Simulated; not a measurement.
# Timings for TaBr5: PBE and r²SCAN

The system is a periodic cell of composition TaBr5. A run at the r²SCAN level (12 atoms, 4×4×4 k mesh) finished in 2.3 min, on 1 thread of an Intel Xeon Platinum 8259CL (Cascade Lake). Every run below took under five minutes.

Cell: 12 atoms, space group P-1, edges of 7.309, 8.402 and 9.221 Å, angles of 104.9°, 97.8° and 106.9°, 42.47 Å³ per atom. Single points with forces and stress, run with an electronic-structure code. Settings: no spin polarisation. Each run used 1 thread of an Intel Xeon Platinum 8259CL (Cascade Lake).

| Method | Basis | k mesh | Gap (eV) | Pressure (GPa) | Largest force (eV/Å) | Wall time |
| --- | --- | --- | --- | --- | --- | --- |
| PBE | PAW, 420 eV | 2×2×2 | 2.18 | 0.0 | 0.009 | 15 s |
| r²SCAN | PAW, 500 eV | 4×4×4 | 2.44 | −0.8 | 0.226 | 2.3 min |

No cost ratio is given, since the runs differ in settings.

The r²SCAN run was launched with `dft run input.yaml --threads 1 --pin off --max-ram 2560MiB --backend cpu --events-out ev --progress --plain --runs-dir out`.

Times are wall-clock times, each measured once on a shared host, where other jobs can slow it. The times of the program are those of a development build of December 2026. Gaps are read on the k mesh, which can miss the band edges. The results hold for the settings shown, and need not be converged.
